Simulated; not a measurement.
# Timings for Be13Zr: PBE and r²SCAN

The system is a periodic cell of composition Be13Zr. A relaxation of cell and atoms at the r²SCAN level (28 atoms, 6×6×6 k mesh) needed 51 s, on 4 threads of an Arm Neoverse V1. Every run below took under five minutes.

Starting cell: 28 atoms, space group Fm-3c, edges of 7.076 Å, angles of 60°, 8.95 Å³ per atom. Relaxations of cell and atoms, computed with an electronic-structure code. Settings: a 6×6×6 k mesh; no spin polarisation.
- PBE (plane waves to 420 eV with PAW): 2.5 min on 1 thread of an Arm Neoverse N1; relaxed volume 8.91 Å³/atom, no gap
- r²SCAN (plane waves to 500 eV with PAW): 51 s on 4 threads of an Arm Neoverse V1; relaxed volume 8.91 Å³/atom, no gap

No cost ratio is given, since the runs differ in hardware and settings.

The r²SCAN run was launched with `dft run input.yaml --threads 4 --pin off --max-ram 8192MiB --backend cpu --events-out ev --progress --plain --runs-dir out`.

Times are wall-clock times, each measured once on a shared host, where other jobs can slow it. The program was a development build of December 2026, and later builds may differ in speed. Results belong to these settings; their convergence is not shown here.
